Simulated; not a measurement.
# COSeZn at 3 levels of theory: results, times and hardware

COSeZn has 4 atoms, and is taken here as neutral and with spin multiplicity 1. A run at the CCSD(T)/def2-TZVP level (158 basis functions) finished in 21 s, on 2 threads of an Arm Neoverse V2. Every run below took under a minute.

Neighbour distances: Zn–Se 2.13 Å, Zn–C 1.92 Å, C–O 1.14 Å. Single points, run with an electronic-structure code. Hardware for each run: 2 threads of an Arm Neoverse V2.
- PBE0 (def2-TZVPD, 185 functions; also forces): 7.8 s; energy −4293.65782 hartree, HOMO–LUMO gap 2.58 eV, dipole 6.19 D
- CCSD(T) (def2-TZVP, 158 functions; 16 frozen orbitals): 21 s; energy −4291.68020 hartree, correlation energy −1.27267 hartree

No cost ratio is given, since the runs differ in settings.

Another geometry was used too. Neighbour distances: Zn–Se 2.15 Å, Zn–C 2.29 Å, C–O 1.13 Å. Single point, computed with an electronic-structure code. Settings: def2-SVP (91 functions); no search from other starts. r²SCAN-D4 took 1.5 s on 2 threads of an Arm Neoverse V2. Result: energy −4293.52825 hartree.

The CCSD(T)/def2-TZVP run was launched with `dft run input.yaml --threads 2 --pin off --max-ram 4350MiB --events-out events.jsonl --progress --plain --runs-dir runs`.

Times are wall-clock times, each measured once on a shared host, where other jobs can slow it. The times of the program are those of a development build of December 2026. Unless noted, its times include a search for a lower state from other starts. The results hold for the settings shown, and need not be converged.
